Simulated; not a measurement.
# Timings for C68H66: PBE, PBE0 and more

C68H66 has 134 atoms, and is taken here as neutral and with spin multiplicity 1. A run at the PBE0-D4/def2-SVP level (1282 basis functions) took 21 s, on one NVIDIA H100 GPU and 11 threads of an AMD EPYC 7R13 (Zen 3), building on an earlier run.

Neighbour distances: C–C 1.53 to 1.57 Å, C–H 1.10 to 1.11 Å. Single points, run with an electronic-structure code. Settings: def2-SVP (1282 functions); no search from other starts; density fitting; started from an earlier run. Each one ran with one NVIDIA H100 GPU and 11 threads of an AMD EPYC 7R13 (Zen 3).

| Method | Energy (hartree) | HOMO–LUMO gap (eV) | Wall time | Notes |
| --- | --- | --- | --- | --- |
| PBE-D4 | −2626.32758 | 5.30 | 11 s |  |
| r²SCAN-D4 | −2628.07340 | 5.89 | 17 s | also forces |
| PBE0-D4 | −2626.77485 | 7.28 | 21 s | also forces |

No ratio to PBE-D4 is drawn for r²SCAN-D4 or PBE0-D4, since the runs differ in settings.

The PBE0-D4 run was launched with `dft run in.yaml --threads 11 --pin off --events-out ev --progress --plain --max-ram 174080MiB --backend cuda --devices 0, --max-vram 75GiB`.

Times are wall-clock times, each measured once on a shared host, where other jobs can slow it. The times of the program are those of a development build of December 2026. Results belong to these settings; their convergence is not shown here.
